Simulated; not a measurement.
# MoCl at 14 levels of theory: results, times and hardware

MoCl has 2 atoms, and is taken here as neutral and with spin multiplicity 6, which need not be its ground state. A run at the CCSD(T)/def2-QZVPP level (151 basis functions) took 35 s, on one NVIDIA H100 GPU and 2 threads of an AMD EPYC 7R13 (Zen 3). Every run below took under a minute.

Neighbour distances: Mo–Cl 2.28 Å. Single points, computed with an electronic-structure code. Settings: core potential.

| Method | Basis | Energy (hartree) | Correlation energy (hartree) | Dipole (D) | Wall time | Hardware | Notes |
| --- | --- | --- | --- | --- | --- | --- | --- |
| PBE | def2-SVP (49 functions) | −528.04444 | – | – | 6.0 s | 1 thread, Arm Neoverse V1 | unrestricted |
| revPBE | def2-SVP (49 functions) | −528.18478 | – | – | 6.0 s | 1 thread, Arm Neoverse V1 | unrestricted |
| B97M-V | def2-SVP (49 functions) | −528.10690 | – | – | 47 s | 1 thread, Arm Neoverse V1 | unrestricted |
| r²SCAN | def2-SVP (49 functions) | −528.23184 | – | 3.79 | 5.0 s | 1 thread, Arm Neoverse V1 | unrestricted; also forces |
| HF | def2-SVP (49 functions) | −526.95040 | – | – | 0.87 s | 1 thread, Arm Neoverse V1 | unrestricted |
| B3LYP | def2-SVP (49 functions) | −528.24705 | – | – | 2.6 s | 1 thread, Arm Neoverse V1 | unrestricted |
| PBE0 | def2-SVP (49 functions) | −528.05904 | – | 4.12 | 3.0 s | 1 thread, Arm Neoverse V1 | unrestricted; also forces |
| ωB97M-V | def2-SVP (49 functions) | −528.10240 | – | 4.31 | 13 s | 1 thread, Arm Neoverse V1 | unrestricted; also forces |
| B2PLYP | def2-SVP (49 functions) | −527.87616 | – | – | 3.7 s | 1 thread, Arm Neoverse V1 | 9 frozen orbitals; unrestricted |
| MP2 | def2-SVP (49 functions) | −527.14630 | −0.20099 | – | 2.3 s | 1 thread, Arm Neoverse V1 | 9 frozen orbitals; restricted open-shell; also forces |
| RPA@PBE | def2-SVP (49 functions) | −527.28042 | −0.35874 | – | 10 s | 1 thread, Arm Neoverse V1 | 9 frozen orbitals; unrestricted |
| CCSD | def2-SVP (49 functions) | −527.16825 | −0.21785 | – | 3.6 s | 1 thread, Arm Neoverse V1 | 9 frozen orbitals; unrestricted |
| CCSD(T) | def2-SVP (49 functions) | −527.17347 | −0.22307 | – | 7.5 s | 1 thread, Arm Neoverse V1 | 9 frozen orbitals; unrestricted; also forces |
| CCSD(T) | def2-QZVPP (151 functions) | −527.49349 | −0.34780 | – | 35 s | 1 × NVIDIA H100 + 2 threads, AMD EPYC 7R13 (Zen 3) | 9 frozen orbitals; unrestricted |
| CCSDT(Q) | def2-SVP (49 functions) | −527.17456 | −0.22415 | – | 40 s | 1 thread, Arm Neoverse V1 | 9 frozen orbitals; unrestricted |

No ratio to PBE/def2-SVP is drawn for the higher levels, because of different hardware or settings or searches for a lower state. CCSDT(Q)/def2-SVP lies 1.09 millihartree below CCSD(T)/def2-SVP.

The CCSD(T)/def2-QZVPP run was launched with `dft run in.yaml --threads 2 --pin off --events-out ev --progress --plain --max-ram 24576MiB --backend cuda --devices 0, --max-vram 18GiB`.

Times are wall-clock times, each measured once on a host shared with other jobs, which makes it rough. Other jobs may have used the GPU too. The program was a development build of December 2026, and later builds may differ in speed. Unless noted, its times include a search for a lower state from other starts. The results hold for the settings shown, and need not be converged.
